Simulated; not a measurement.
# The cost of calculations on Ga64NO94

The system is a supercell of composition Ga64NO94. A run at the HSE06 level (159 atoms, 1×1×1 k mesh) finished in 2.5 min, on one NVIDIA H100 GPU and 4 threads of an AMD EPYC 7R13 (Zen 3), building on an earlier run. Every run below took under five minutes.

Cell: 159 atoms, edges of 12.456, 12.333 and 11.754 Å, angles of 90°, 103.7° and 90°, 11.03 Å³ per atom. Single points with forces, computed with an electronic-structure code. Settings: spin-polarised; total moment held. Each one ran with one NVIDIA H100 GPU and 4 threads of an AMD EPYC 7R13 (Zen 3).

| Method | Basis | k mesh | Gap (eV) | Largest force (eV/Å) | Net moment (μB) | Wall time | Notes |
| --- | --- | --- | --- | --- | --- | --- | --- |
| PBE | PAW (an earlier set), 420 eV | 2×2×2 shifted | 0.61 | 0.134 | 1.00 | 86 s | started from an earlier run; also populations, field gradients and analysis of states |
| r²SCAN | PAW (an earlier set), 500 eV | 1×1×1 | 0.99 | 0.263 | 1.00 | 11 s |  |
| HSE06 | PAW (an earlier set), 420 eV | 1×1×1 | 1.61 | 0.299 | 1.00 | 2.5 min | started from an earlier run; also populations, field gradients and analysis of states |

No ratio to PBE is drawn for r²SCAN or HSE06, since the runs differ in settings.

Times are wall-clock times, each measured once on a shared host, where other jobs can slow it. Other jobs may have used the GPU too. The times of the program are those of a development build of December 2026. With spin, its times can include a search for a lower state. Gaps lie between the cell's highest filled and lowest empty level on the k mesh. Results belong to these settings; their convergence is not shown here.
